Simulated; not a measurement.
Timings for C2H3ClFGa: PBE, CCSD(T) and more

C2H3ClFGa has 8 atoms, and is taken here as neutral and with spin multiplicity 1. A run at the CCSD(T)/def2-TZVPP level (225 basis functions) needed 1.9 min, on 4 threads of an Arm Neoverse V2. Every run below took under five minutes.

Neighbour distances: Ga–Cl 2.24 Å, C–F 1.35 Å, C–C 1.31 Å, C–H 1.08 Å. No bond of normal length joins C2H3F and GaCl, which come within 2.85 Å. Single points, computed with an electronic-structure code. Hardware for each run: 4 threads of an Arm Neoverse V2.

Method     Basis                       Energy (hartree)  Correlation energy (hartree)  HOMO–LUMO gap (eV)  Dipole (D)  Wall time  Notes
PBE-D4     def2-TZVPP (225 functions)  −2562.36639       –                             4.07                2.16        1.9 s      also forces
r²SCAN-D4  def2-TZVPP (225 functions)  −2562.90307       –                             4.47                2.19        3.7 s      also forces
B3LYP-D4   def2-TZVPP (225 functions)  −2563.12245       –                             5.40                2.29        3.5 s      also forces
PBE0-D4    def2-TZVPP (225 functions)  −2562.44356       –                             5.77                –           2.5 s
ωB97X-V    def2-TZVPP (225 functions)  −2562.72829       –                             9.81                –           6.0 s
B2PLYP     def2-TZVPP (225 functions)  −2562.42010       –                             –                   –           4.2 s      17 frozen orbitals
MP2        def2-QZVPP (420 functions)  −2561.13314       −1.27534                      –                   –           17 s       17 frozen orbitals
CCSD(T)    def2-TZVPP (225 functions)  −2560.83281       −1.03530                      –                   –           1.9 min    17 frozen orbitals

At the same numerical settings on the same kind of machine, r²SCAN-D4/def2-TZVPP took about 2.0 times as long as PBE-D4/def2-TZVPP, and B3LYP-D4/def2-TZVPP about 1.9 times. No ratio to PBE-D4/def2-TZVPP is drawn for the other higher levels, since the runs differ in settings.

The CCSD(T)/def2-TZVPP run was launched with:
    dft run in.yaml --threads 4 --pin off --events-out ev --progress --plain --max-ram 10444MiB

Each time is the wall time of a single run on a shared host, where other jobs can slow it. The times of the program are those of a development build of December 2026. Unless noted, its times include a search for a lower state from other starts. Results belong to these settings; their convergence is not shown here.
